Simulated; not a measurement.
# What r²SCAN and CCSD(T) cost for C3H11BrSi2

C3H11BrSi2 (SMILES CCC[SiH]([SiH3])Br) has 17 atoms, and is taken here as neutral and with spin multiplicity 1. A run at the CCSD(T)/def2-SVP level (165 basis functions) needed 50 s, on 4 threads of an Arm Neoverse V1. Every run below took under a minute.

Neighbour distances include: Si–Br 2.25 Å, Si–Si 2.34 Å, Si–C 1.88 Å, C–C 1.52 to 1.53 Å. Single points, computed with an electronic-structure code. Hardware for each run: 4 threads of an Arm Neoverse V1.

| Method | Basis | Energy (hartree) | Correlation energy (hartree) | Wall time | Notes |
| --- | --- | --- | --- | --- | --- |
| MP2 | def2-TZVPP (379 functions) | −3271.46775 | −1.05540 | 13 s | 22 frozen orbitals |
| CCSD(T) | def2-SVP (165 functions) | −3270.73428 | −0.97163 | 50 s | 22 frozen orbitals |

No ratio is drawn from the two times, since the runs differ in settings.

Another geometry was used too. Neighbour distances include: Si–Br 2.25 Å, Si–Si 2.32 Å, Si–C 1.90 Å, C–C 1.52 Å. Single point, run with an electronic-structure code. Settings: def2-SVP (165 functions); no search from other starts. r²SCAN-D4 took 2.5 s on 4 threads of an Arm Neoverse V1. Result: energy −3273.41081 hartree.

The CCSD(T)/def2-SVP run was launched with `dft run input.yaml --threads 4 --pin off --max-ram 7830MiB --events-out events.jsonl --progress --plain --runs-dir runs`.

Each time is the wall time of a single run on a shared host, where other jobs can slow it. The program was a development build of December 2026, and later builds may differ in speed. Unless noted, its times include a search for a lower state from other starts. Results belong to these settings; their convergence is not shown here.
